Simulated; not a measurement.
# What PBE and RPA@PBE cost for ZnSn12

ZnSn12 has 13 atoms, and is taken here with a charge of +1 and with spin multiplicity 2. A run at the RPA@PBE/def2-SVP level (343 basis functions) needed 11 s, on one NVIDIA H100 GPU and 2 threads of an AMD EPYC 7R13 (Zen 3), building on an earlier run. Every run below took under five minutes.

Neighbour distances: Sn–Sn 2.94 to 3.32 Å, Zn–Sn 2.76 to 2.90 Å. Single points, run with an electronic-structure code. Settings: unrestricted; no search from other starts. Hardware for each run: one NVIDIA H100 GPU and 2 threads of an AMD EPYC 7R13 (Zen 3).
- PBE-D4 (def2-SVP, 343 functions; core potential; started from an earlier run): 4.6 s; energy −4350.90191 hartree
- r²SCAN-D4 (def2-TZVP, 648 functions; density fitting; core potential; started from an earlier run): 8.5 s; energy −4352.38073 hartree
- HF (STO-3G, 342 functions): 70 s; energy −73317.22993 hartree
- PBE0-D4 (def2-SVP, 343 functions; core potential; started from an earlier run): 9.0 s; energy −4350.97184 hartree
- MP2 (def2-SVP, 343 functions; 57 frozen orbitals; core potential; started from an earlier run): 9.5 s; energy −4339.57242 hartree, correlation energy −1.69731 hartree
- RPA@PBE (def2-SVP, 343 functions; 57 frozen orbitals; core potential; started from an earlier run): 11 s; energy −4340.08249 hartree, correlation energy −2.38543 hartree

No ratio to PBE-D4/def2-SVP is drawn for the higher levels, because of different settings or a start from an earlier run. ⟨S²⟩ of the unrestricted determinant reaches 2.98, against 0.75 for a pure spin state.

The RPA@PBE/def2-SVP run was launched with `dft run in.yaml --threads 2 --pin off --events-out ev --progress --plain --max-ram 22528MiB --backend cuda --devices 0, --max-vram 18GiB`.

Each time is the wall time of a single run on a shared host, where other jobs can slow it. Other jobs may have used the GPU too. The program was a development build of December 2026, and later builds may differ in speed. Results belong to these settings; their convergence is not shown here.
